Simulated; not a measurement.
# Li3Sn2 at 3 levels of theory: results, times and hardware

Li3Sn2 has 5 atoms, and is taken here with a charge of +1 and with spin multiplicity 3, which need not be its ground state. A run at the PBE0-D4/def2-TZVP level (142 basis functions) finished in 18 s, on 2 threads of an Arm Neoverse V2.

Neighbour distances: Sn–Sn 2.70 Å, Li–Sn 2.67 to 2.93 Å, Li–Li 3.01 Å. Single points, computed with an electronic-structure code. Settings: def2-TZVP (142 functions); unrestricted; no search from other starts; core potential. Each one ran with 2 threads of an Arm Neoverse V2.

| Method | Energy (hartree) | Wall time | Notes |
| --- | --- | --- | --- |
| PBE-D4 | −450.95153 | 7.5 s | started from an earlier run |
| r²SCAN-D4 | −451.16538 | 24 s | started from an earlier run |
| PBE0-D4 | −450.97554 | 18 s |  |

No ratio to PBE-D4 is drawn for r²SCAN-D4 or PBE0-D4, because of different settings or a start from an earlier run.

The PBE0-D4 run was launched with `dft run in.yaml --threads 2 --pin off --events-out ev --progress --plain --max-ram 4352MiB`.

Each time is the wall time of a single run on a shared host, where other jobs can slow it. The program was a development build of December 2026, and later builds may differ in speed. Results belong to these settings; their convergence is not shown here.
